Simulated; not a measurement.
# C2H10AlN at 4 levels of theory: results, times and hardware

C2H10AlN has 14 atoms, and is taken here with a charge of +1 and with spin multiplicity 2. A run at the PBE0-D4/def2-TZVP level (190 basis functions) needed 6.0 s, on 4 threads of an Arm Neoverse V2, building on an earlier run. Every run below took under a minute.

Neighbour distances include: Al–N 2.06 Å, C–N 1.47 Å, Al–H 1.61 Å, N–H 1.02 Å. Single points, run with an electronic-structure code. Settings: unrestricted. Each one ran with 4 threads of an Arm Neoverse V2.

| Method | Basis | Energy (hartree) | Wall time | Notes |
| --- | --- | --- | --- | --- |
| PBE-D4 | def2-TZVP (190 functions) | −378.79295 | 3.1 s | no search from other starts; started from an earlier run |
| r²SCAN-D4 | def2-TZVP (190 functions) | −379.00227 | 6.5 s | no search from other starts; started from an earlier run |
| HSE06-D4 | aug-cc-pVDZ (186 functions) | −378.77063 | 23 s | also forces |
| PBE0-D4 | def2-TZVP (190 functions) | −378.83115 | 6.0 s | no search from other starts; started from an earlier run |

No ratio to PBE-D4/def2-TZVP is drawn for r²SCAN-D4/def2-TZVP, HSE06-D4/aug-cc-pVDZ or PBE0-D4/def2-TZVP, because of different settings or a start from an earlier run.

The PBE0-D4/def2-TZVP run was launched with `dft run in.yaml --threads 4 --pin off --events-out ev --progress --plain --max-ram 3916MiB`.

Times are wall-clock times, each measured once on a shared host, where other jobs can slow it. The program was a development build of December 2026, and later builds may differ in speed. Unless noted, its times include a search for a lower state from other starts. Results belong to these settings; their convergence is not shown here.
